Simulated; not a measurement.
Timings for AgCu2F3: PBEsol and r²SCAN

The system is a crystal of composition AgCu2F3. A relaxation of cell and atoms at the r²SCAN+rVV10 level (6 atoms, 6×6×6 k mesh) needed 1.8 min, on 2 threads of an AMD EPYC 7R13 (Zen 3). Every run below took under five minutes.

Starting cell: 6 atoms, space group C2/m, edges of 4.805, 4.805 and 3.951 Å, angles of 99.1°, 99.1° and 64.7°, 13.51 Å³ per atom. Relaxation of cell and atoms, computed with an electronic-structure code. Settings: plane waves to 500 eV with PAW; a 6×6×6 k mesh; no spin polarisation. r²SCAN+rVV10 took 1.8 min on 2 threads of an AMD EPYC 7R13 (Zen 3). Result: relaxed volume 13.16 Å³/atom, gap 0.41 eV.

Starting cell: 6 atoms, space group C2/m, edges of 6.026, 6.026 and 3.677 Å, angles of 91.1°, 91.1° and 47°, 16.27 Å³ per atom. Relaxation of cell and atoms, computed with an electronic-structure code. Further output: fields on a grid. Settings: plane waves to 420 eV with PAW; a 6×6×6 k mesh; no spin polarisation. PBEsol took 4.0 min on 2 threads of an AMD EPYC 7R13 (Zen 3). Result: relaxed volume 13.51 Å³/atom, gap 0.35 eV.

The r²SCAN+rVV10 run was launched with:
    dft run input.yaml --threads 2 --pin off --max-ram 29491MiB --backend cpu --events-out ev --progress --plain --runs-dir out

Times are wall-clock times, each measured once on a shared host, where other jobs can slow it. The times of the program are those of a development build of December 2026. Gaps are read on the k mesh, which can miss the band edges. The results hold for the settings shown, and need not be converged.
